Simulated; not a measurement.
ZnBH2F: results and run times by method

ZnBH2F (SMILES [BH2][Zn][F]) has 5 atoms, and is taken here as neutral and with spin multiplicity 1. A run at the CCSD(T)/def2-TZVPP level (154 basis functions) took 21 s, on 2 threads of an Arm Neoverse V2. Every run below took under a minute.

Neighbour distances: Zn–F 1.76 Å, Zn–B 2.03 Å, B–H 1.20 Å. Single points, run with an electronic-structure code. Each run used 2 threads of an Arm Neoverse V2.

Method      Basis                       Energy (hartree)  Correlation energy (hartree)  HOMO–LUMO gap (eV)  Dipole (D)  Wall time  Notes
LDA         def2-TZVPP (154 functions)  −1901.49665       –                             3.25                –           0.75 s
BLYP-D4     def2-TZVPP (154 functions)  −1905.40605       –                             3.42                –           1.4 s
B97M-V      def2-TZVPP (154 functions)  −1904.94935       –                             3.87                –           4.9 s
r²SCAN-D4   def2-TZVPP (154 functions)  −1905.25783       –                             3.96                2.80        3.1 s      also forces
HSE06-D4    def2-TZVPP (154 functions)  −1904.94018       –                             4.68                –           1.8 s
PBE0-D4     def2-TZVPP (154 functions)  −1904.94814       –                             5.47                –           1.4 s
r²SCAN0-D4  def2-TZVPP (154 functions)  −1905.20289       –                             5.82                –           3.0 s
B2PLYP      def2-TZVPP (154 functions)  −1904.97382       –                             –                   –           2.9 s      11 frozen orbitals
MP2         def2-QZVPP (274 functions)  −1904.11007       −0.92856                      –                   –           7.0 s      11 frozen orbitals
RPA@PBE     def2-TZVPP (154 functions)  −1904.28211       −1.21311                      –                   –           2.6 s      11 frozen orbitals
CCSD(T)     def2-TZVPP (154 functions)  −1903.98700       −0.85433                      –                   –           21 s       11 frozen orbitals

On like hardware and at like settings, B2PLYP/def2-TZVPP took about 2.0 times as long as BLYP-D4/def2-TZVPP, RPA@PBE/def2-TZVPP about 1.8 times and CCSD(T)/def2-TZVPP about 14 times. No ratio to BLYP-D4/def2-TZVPP is drawn for r²SCAN-D4/def2-TZVPP or MP2/def2-QZVPP, since the runs differ in settings.

The CCSD(T)/def2-TZVPP run was launched with:
    dft run in.yaml --threads 2 --pin off --events-out ev --progress --plain --max-ram 4352MiB

Each time is the wall time of a single run on a shared host, where other jobs can slow it. The times of the program are those of a development build of December 2026. Unless noted, its times include a search for a lower state from other starts. The results hold for the settings shown, and need not be converged.
